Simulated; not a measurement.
# B2H2O2Cl4: results and run times by method

B2H2O2Cl4 has 10 atoms, and is taken here as neutral and with spin multiplicity 1. A run at the r²SCAN-D4/def2-SVP level (138 basis functions) finished in 4.2 s, on 2 threads of an Arm Neoverse V1.

Neighbour distances: B–Cl 1.73 to 1.78 Å, B–O 1.31 to 1.34 Å, O–H 0.97 Å. No bond of normal length joins B2OCl4 and H2O, which come within 1.93 Å. Single points, run with an electronic-structure code. Each one ran with 2 threads of an Arm Neoverse V1.

| Method | Basis | Energy (hartree) | HOMO–LUMO gap (eV) | Wall time | Notes |
| --- | --- | --- | --- | --- | --- |
| r²SCAN-D4 | def2-SVP (138 functions) | −2041.49295 | 6.77 | 4.2 s | no search from other starts |
| HF | STO-3G (58 functions) | −2016.21259 | – | 0.42 s |  |

No ratio is drawn from the two times, since the runs differ in settings.

The r²SCAN-D4/def2-SVP run was launched with `dft run input.yaml --threads 2 --pin off --max-ram 6090MiB --events-out events.jsonl --progress --plain --runs-dir runs`.

Times are wall-clock times, each measured once on a host shared with other jobs, which makes it rough. The times of the program are those of a development build of December 2026. Unless noted, its times include a search for a lower state from other starts. Results belong to these settings; their convergence is not shown here.
